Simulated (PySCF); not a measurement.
# Timings for CH7AsSSi: WP04 and PBE0

CH7AsSSi (SMILES CS[SiH2][AsH2]) has 11 atoms, and is taken here as neutral and with spin multiplicity 1. An NMR calculation at the PBE0/pcSseg-1 level (141 basis functions) needed 7.0 s in PySCF, on 1 thread of an AMD EPYC 9R45 (Zen 5). Every run below took under a minute.

Neighbour distances include: Si–As 2.37 Å, Si–S 2.14 Å, C–S 1.82 Å, As–H 1.53 Å. NMR calculations, computed with PySCF 2.14.0 (with in-house routines). Settings: density fitting. Hardware for each run: 1 thread of an AMD EPYC 9R45 (Zen 5).

| Method | Basis | Mean C shielding (ppm) | Mean H shielding (ppm) | HOMO–LUMO gap (eV) | Wall time | Notes |
| --- | --- | --- | --- | --- | --- | --- |
| PBE0 | pcSseg-1 (141 functions) | 167.9 | 28.21 | 7.14 | 7.0 s | continuum solvent, dichloromethane |
| WP04 | pcSseg-2 (283 functions) | 151.9 | 28.93 | 6.10 | 20 s |  |

No ratio is drawn from the two times, since the runs differ in settings.

Times are wall-clock times, each measured once on a host shared with other jobs, which makes it rough. Results belong to these settings; their convergence is not shown here.
